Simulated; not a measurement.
# CH4AlBNa at 2 levels of theory: results, times and hardware

CH4AlBNa (SMILES [CH2][BH][AlH][Na]) has 8 atoms, and is taken here as neutral and with spin multiplicity 2. A run at the r²SCAN-D4/def2-SVP level (81 basis functions) needed 6.3 s, on 1 thread of an Arm Neoverse V1. Every run below took under ten seconds.

Neighbour distances include: Na–Al 2.81 Å, Al–B 2.02 Å, B–C 1.45 Å, Al–H 1.64 Å. Single points, computed with an electronic-structure code. Settings: unrestricted. Each run used 1 thread of an Arm Neoverse V1.
- r²SCAN-D4 (def2-SVP, 81 functions; no search from other starts): 6.3 s; energy −469.70646 hartree
- HF (STO-3G, 32 functions): 0.63 s; energy −462.76735 hartree

No cost ratio is given, since the runs differ in settings. ⟨S²⟩ of the unrestricted determinant reaches 1.01, against 0.75 for a pure spin state.

The r²SCAN-D4/def2-SVP run was launched with `dft run input.yaml --threads 1 --pin off --max-ram 2610MiB --events-out events.jsonl --progress --plain --runs-dir runs`.

Each time is the wall time of a single run on a shared host, where other jobs can slow it. The times of the program are those of a development build of December 2026. Unless noted, its times include a search for a lower state from other starts. Results belong to these settings; their convergence is not shown here.
